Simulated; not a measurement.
# The cost of calculations on CH4BMgN

CH4BMgN (SMILES C[N]1[BH][Mg]1) has 8 atoms, and is taken here as neutral and with spin multiplicity 1. A run at the r²SCAN-D4/def2-SVP level (80 basis functions) finished in 2.6 s, on 2 threads of an Intel Xeon at 2.5 GHz (Skylake/Cascade Lake). Every run below took under ten seconds.

Neighbour distances include: Mg–N 2.53 Å, Mg–B 2.07 Å, C–N 1.43 Å, B–N 1.31 Å. Single points, run with an electronic-structure code. Hardware for each run: 2 threads of an Intel Xeon at 2.5 GHz (Skylake/Cascade Lake).
- r²SCAN-D4 (def2-SVP, 80 functions; no search from other starts): 2.6 s; energy −319.87322 hartree, HOMO–LUMO gap 1.64 eV
- HF (STO-3G, 28 functions): 0.35 s; energy −314.85089 hartree

No cost ratio is given, since the runs differ in settings.

The r²SCAN-D4/def2-SVP run was launched with `dft run input.yaml --threads 2 --pin off --max-ram 4350MiB --events-out events.jsonl --progress --plain --runs-dir runs`.

Each time is the wall time of a single run on a shared host, where other jobs can slow it. The times of the program are those of a development build of December 2026. Unless noted, its times include a search for a lower state from other starts. Results belong to these settings; their convergence is not shown here.
